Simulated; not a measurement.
# Cr4O3: results and run times by method

Cr4O3 has 7 atoms, and is taken here with a charge of +1 and with spin multiplicity 2. A run at the RPA@PBE/def2-TZVP level (273 basis functions) took 22 s, on 4 threads of an Intel Xeon Platinum 8259CL (Cascade Lake), building on an earlier run.

Neighbour distances: Cr–Cr 2.69 to 3.28 Å, Cr–O 1.64 to 2.01 Å. Single points, run with an electronic-structure code. Settings: unrestricted; no search from other starts. Hardware for each run: 4 threads of an Intel Xeon Platinum 8259CL (Cascade Lake).

| Method | Basis | Energy (hartree) | Correlation energy (hartree) | Wall time | Notes |
| --- | --- | --- | --- | --- | --- |
| PBE-D4 | def2-TZVP (273 functions) | −4402.49823 | – | 11 s | started from an earlier run; also forces |
| r²SCAN-D4 | def2-TZVP (273 functions) | −4403.43672 | – | 23 s | started from an earlier run |
| HF | STO-3G (87 functions) | −4350.90299 | – | 20 s |  |
| LC-ωPBE | def2-TZVP (273 functions) | −4402.66904 | – | 42 s | started from an earlier run |
| PBE0-D4 | def2-TZVP (273 functions) | −4402.50980 | – | 31 s | started from an earlier run |
| PBE-QIDH | def2-TZVP (273 functions) | −4401.83485 | – | 61 s | 23 frozen orbitals; started from an earlier run |
| MP2 | def2-TZVP (273 functions) | −4399.99065 | −2.05560 | 65 s | 23 frozen orbitals; started from an earlier run |
| RPA@PBE | def2-TZVP (273 functions) | −4400.96757 | −3.48100 | 22 s | 23 frozen orbitals; started from an earlier run |

No ratio to PBE-D4/def2-TZVP is drawn for the higher levels, since the runs differ in settings. ⟨S²⟩ of the unrestricted determinant reaches 9.03, against 0.75 for a pure spin state.

The RPA@PBE/def2-TZVP run was launched with `dft run in.yaml --threads 4 --pin off --events-out ev --progress --plain --max-ram 4787MiB`.

Times are wall-clock times, each measured once on a host shared with other jobs, which makes it rough. The program was a development build of December 2026, and later builds may differ in speed. The results hold for the settings shown, and need not be converged.
